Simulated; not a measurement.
# CH2FIn2: results and run times by method

CH2FIn2 has 6 atoms, and is taken here as neutral and with spin multiplicity 2. A run at the CCSD(T)/def2-SVP level (90 basis functions) finished in 36 s, on 2 threads of an Arm Neoverse V2. Every run below took under a minute.

Neighbour distances: In–In 3.46 Å, In–F 2.21 Å, In–C 2.37 Å, C–H 1.11 Å. Single points, run with an electronic-structure code. Settings: unrestricted; core potential. Each one ran with 2 threads of an Arm Neoverse V2.

| Method | Basis | Energy (hartree) | Correlation energy (hartree) | Dipole (D) | Wall time | Notes |
| --- | --- | --- | --- | --- | --- | --- |
| PBE0 | def2-TZVPD (207 functions) | −519.37651 | – | 1.35 | 15 s | also forces |
| MP2 | def2-TZVPP (190 functions) | −517.94994 | −0.95731 | – | 17 s | 10 frozen orbitals |
| CCSD(T) | def2-SVP (90 functions) | −517.32286 | −0.50998 | – | 36 s | 10 frozen orbitals |

No ratio to PBE0/def2-TZVPD is drawn for MP2/def2-TZVPP or CCSD(T)/def2-SVP, since the runs differ in settings.

The CCSD(T)/def2-SVP run was launched with `dft run input.yaml --threads 2 --pin off --max-ram 4350MiB --events-out events.jsonl --progress --plain --runs-dir runs`.

Each time is the wall time of a single run on a shared host, where other jobs can slow it. The program was a development build of December 2026, and later builds may differ in speed. Unless noted, its times include a search for a lower state from other starts. The results hold for the settings shown, and need not be converged.
